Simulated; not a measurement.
# The cost of calculations on YCuO2

The system is a crystal of composition YCuO2. A run at the HSE06 level (4 atoms, 6×6×4 k mesh) needed 91 s, on 2 threads of an Arm Neoverse V1.

Cell: 4 atoms, space group P4/mmm, edges of 3.323, 3.323 and 4.444 Å, angles of 90°, 12.27 Å³ per atom. Single points with forces, stress and bands on a path, run with an electronic-structure code. Settings: no spin polarisation. Each run used 2 threads of an Arm Neoverse V1.

| Method | Basis | k mesh | Gap (eV) | Pressure (GPa) | Wall time | Notes |
| --- | --- | --- | --- | --- | --- | --- |
| PBE | PAW, 420 eV | 8×8×6 | none | 3.4 | 4.1 s |  |
| r²SCAN | PAW, 500 eV | 8×8×6 | none | 0.0 | 8.9 s | also fields on a grid |
| HSE06 | PAW, 420 eV | 6×6×4 | 0.73 | 0.1 | 91 s |  |
| PBE0 | PAW, 420 eV | 6×6×4 | 1.48 | 0.1 | 86 s |  |

No ratio to PBE is drawn for r²SCAN, HSE06 or PBE0, since the runs differ in settings.

The starting cell is the same as above. Relaxation of cell and atoms, run with an electronic-structure code. Settings: plane waves to 420 eV with PAW; a 6×6×4 k mesh; no spin polarisation. HSE06 took 2.7 min on 2 threads of an Arm Neoverse V1. Result: relaxed volume 12.29 Å³/atom, gap 0.75 eV.

Starting cell: 4 atoms, space group P4/mmm, edges of 3.348, 3.348 and 4.474 Å, angles of 90°, 12.54 Å³ per atom. Relaxations of cell and atoms, computed with an electronic-structure code. Settings: an 8×8×6 k mesh; no spin polarisation. Hardware for each run: 2 threads of an Arm Neoverse V1.

| Method | Basis | Relaxed volume (Å³/atom) | Gap (eV) | Wall time | Notes |
| --- | --- | --- | --- | --- | --- |
| LDA | PAW, 420 eV | 11.62 | none | 16 s |  |
| r²SCAN | PAW, 500 eV | 12.27 | none | 32 s | also fields on a grid |

No cost ratio is given, since the runs differ in settings.

The HSE06 (single point) run was launched with `dft run input.yaml --threads 2 --pin off --max-ram 2211MiB --backend cpu --events-out ev --progress --plain --runs-dir out`.

Each time is the wall time of a single run on a host shared with other jobs, which makes it rough. The program was a development build of December 2026, and later builds may differ in speed. Gaps are read on the k mesh, which can miss the band edges. Results belong to these settings; their convergence is not shown here.
